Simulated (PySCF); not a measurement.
# The cost of calculations on C9H8O4

C9H8O4 (SMILES COc1ccccc1C(=O)C(=O)O) has 21 atoms, and is taken here as neutral and with spin multiplicity 1. An NMR calculation at the B3LYP/pcSseg-1 level (261 basis functions) needed 2.5 min in PySCF, on 1 thread of an Intel Xeon Platinum 8259CL (Cascade Lake). Every run below took under five minutes.

Neighbour distances: C–O 1.20 to 1.41 Å, C–C 1.38 to 1.53 Å, O–H 0.97 Å, C–H 1.08 to 1.09 Å. NMR calculations, computed with PySCF 2.14.0 (with in-house routines). Settings: pcSseg-1 (261 functions); density fitting. Each run used 1 thread of an Intel Xeon Platinum 8259CL (Cascade Lake).

| Method | Mean C shielding (ppm) | Mean H shielding (ppm) | HOMO–LUMO gap (eV) | Wall time |
| --- | --- | --- | --- | --- |
| PBE | 47.7 | 25.61 | 2.84 | 4.1 min |
| B3LYP | 44.0 | 25.77 | 4.73 | 2.5 min |
| PBE0 | 49.8 | 25.58 | 5.12 | 1.9 min |

No ratio to PBE is drawn for B3LYP or PBE0, because of possibly different loads on the hosts. A busy host probably lengthened the runs of PBE and B3LYP.

Times are wall-clock times, each measured once on a host shared with other jobs, which makes it rough. Results belong to these settings; their convergence is not shown here.
